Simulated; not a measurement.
# Timings for C4H8N2Pd: PBE, PBE0 and more

C4H8N2Pd has 15 atoms, and is taken here with a charge of +1 and with spin multiplicity 2. A run at the PBE0-D4/def2-TZVP level (274 basis functions) finished in 16 s, on 4 threads of an Intel Xeon Platinum 8259CL (Cascade Lake). Every run below took under a minute.

Neighbour distances: Pd–C 1.93 Å, C–N 1.18 to 1.41 Å, Pd–H 1.64 Å, C–H 1.11 Å. Single points, run with an electronic-structure code. Settings: def2-TZVP (274 functions); unrestricted; no search from other starts; core potential. Hardware for each run: 4 threads of an Intel Xeon Platinum 8259CL (Cascade Lake).

| Method | Energy (hartree) | Wall time | Notes |
| --- | --- | --- | --- |
| PBE-D4 | −394.12171 | 7.5 s | started from an earlier run |
| r²SCAN-D4 | −394.31429 | 13 s | started from an earlier run |
| PBE0-D4 | −394.08516 | 16 s |  |

No ratio to PBE-D4 is drawn for r²SCAN-D4 or PBE0-D4, because of different settings or a start from an earlier run.

The PBE0-D4 run was launched with `dft run in.yaml --threads 4 --pin off --events-out ev --progress --plain --max-ram 8704MiB`.

Times are wall-clock times, each measured once on a shared host, where other jobs can slow it. The times of the program are those of a development build of December 2026. Results belong to these settings; their convergence is not shown here.
